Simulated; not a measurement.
Timings for CH3GeNO: PBE, PBE0 and more

CH3GeNO has 7 atoms, and is taken here with a charge of −1 and with spin multiplicity 2. A run at the PBE0-D4/def2-TZVPD level (195 basis functions) took 11 s, on 4 threads of an Intel Xeon Platinum 8581C (Emerald Rapids), building on an earlier run. Every run below took under a minute.

Neighbour distances: Ge–N 1.82 Å, C–O 1.18 Å, C–N 1.20 Å, Ge–H 1.53 Å. Single points, computed with an electronic-structure code. Settings: def2-TZVPD (195 functions); unrestricted; no search from other starts; started from an earlier run. Each one ran with 4 threads of an Intel Xeon Platinum 8581C (Emerald Rapids).

Method     Energy (hartree)  Wall time
PBE-D4     −2246.45033       6.5 s
r²SCAN-D4  −2246.84957       12 s
PBE0-D4    −2246.49563       11 s

No ratio to PBE-D4 is drawn for r²SCAN-D4 or PBE0-D4, because of a start from an earlier run. The highest filled level lies above zero in at least one run, where the extra charge is then held only by the finite basis.

The PBE0-D4 run was launched with:
    dft run in.yaml --threads 4 --pin off --events-out ev --progress --plain --max-ram 3916MiB

Times are wall-clock times, each measured once on a shared host, where other jobs can slow it. The times of the program are those of a development build of December 2026. Results belong to these settings; their convergence is not shown here.
